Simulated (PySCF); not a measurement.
# C6H8NOP at 2 levels of theory: results, times and hardware

C6H8NOP (SMILES C#CCP(CO)CC#N) has 17 atoms, and is taken here as neutral and with spin multiplicity 1. An NMR calculation at the PBE0/pcSseg-1 level (200 basis functions) needed 50 s in PySCF, on 1 thread of an Arm Neoverse N1.

Neighbour distances include: C–P 1.87 to 1.88 Å, C–O 1.41 Å, C–N 1.14 Å, C–C 1.20 to 1.44 Å. NMR calculations with field gradients, computed with PySCF 2.14.0 (with in-house routines). Settings: pcSseg-1 (200 functions); density fitting. Hardware for each run: 1 thread of an Arm Neoverse N1.
- OPBE: 71 s; mean C shielding 124.5 ppm, mean H shielding 29.05 ppm, HOMO–LUMO gap 5.34 eV
- PBE0: 50 s; mean C shielding 121.4 ppm, mean H shielding 29.17 ppm, HOMO–LUMO gap 7.39 eV

No cost ratio is given, since the runs differ in settings.

Times are wall-clock times, each measured once on a host shared with other jobs, which makes it rough. Results belong to these settings; their convergence is not shown here.
